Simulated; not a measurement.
# Timings for CH4AlNSn: HF and r²SCAN

CH4AlNSn has 8 atoms, and is taken here as neutral and with spin multiplicity 1. A run at the r²SCAN-D4/def2-SVP level (92 basis functions) finished in 7.8 s, on 1 thread of an AMD EPYC (Zen 3). Every run below took under ten seconds.

Neighbour distances include: Al–Sn 2.61 Å, Sn–C 2.20 Å, Al–N 1.86 Å, Al–C 2.30 Å. Single points, run with an electronic-structure code. Each one ran with 1 thread of an AMD EPYC (Zen 3).

| Method | Basis | Energy (hartree) | Wall time | Notes |
| --- | --- | --- | --- | --- |
| r²SCAN-D4 | def2-SVP (92 functions) | −551.80225 | 7.8 s | no search from other starts; core potential |
| HF | STO-3G (50 functions) | −6295.66446 | 2.6 s |  |

No ratio is drawn from the two times, since the runs differ in settings.

The r²SCAN-D4/def2-SVP run was launched with `dft run input.yaml --threads 1 --pin off --max-ram 2610MiB --events-out events.jsonl --progress --plain --runs-dir runs`.

Each time is the wall time of a single run on a shared host, where other jobs can slow it. The times of the program are those of a development build of December 2026. Unless noted, its times include a search for a lower state from other starts. Results belong to these settings; their convergence is not shown here.
